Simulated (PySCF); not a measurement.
# How long does B3LYP take for CH5MgN?

CH5MgN has 8 atoms, and is taken here with a charge of +2 and with spin multiplicity 1. A run at the B3LYP-D3(BJ)/def2-TZVP level (124 basis functions) needed 2.5 s in PySCF, on 1 thread of an Arm Neoverse V1. Every run below took under ten seconds.

Neighbour distances: Mg–N 2.06 Å, C–N 1.51 Å, N–H 1.03 Å, C–H 1.10 Å. Single points, computed with PySCF 2.14.0 (with in-house routines). Settings: def2-TZVP (124 functions); density fitting. Each run used 1 thread of an Arm Neoverse V1.

| Method | Energy (hartree) | HOMO–LUMO gap (eV) | Wall time |
| --- | --- | --- | --- |
| M06-L | −295.28812 | 4.21 | 9.1 s |
| B3LYP-D3(BJ) | −295.32556 | 4.63 | 2.5 s |
| M06-2X | −295.22344 | 7.25 | 6.3 s |
| TPSSh-D3(BJ) | −295.32480 | 4.28 | 5.7 s |

On like hardware and at like settings, TPSSh-D3(BJ) took about 0.63 times as long as M06-L. A ratio under one can come from fewer iterations or a quieter host. No ratio to M06-L is drawn for B3LYP-D3(BJ), since the runs differ in settings.

Each time is the wall time of a single run on a shared host, where other jobs can slow it. The results hold for the settings shown, and need not be converged.
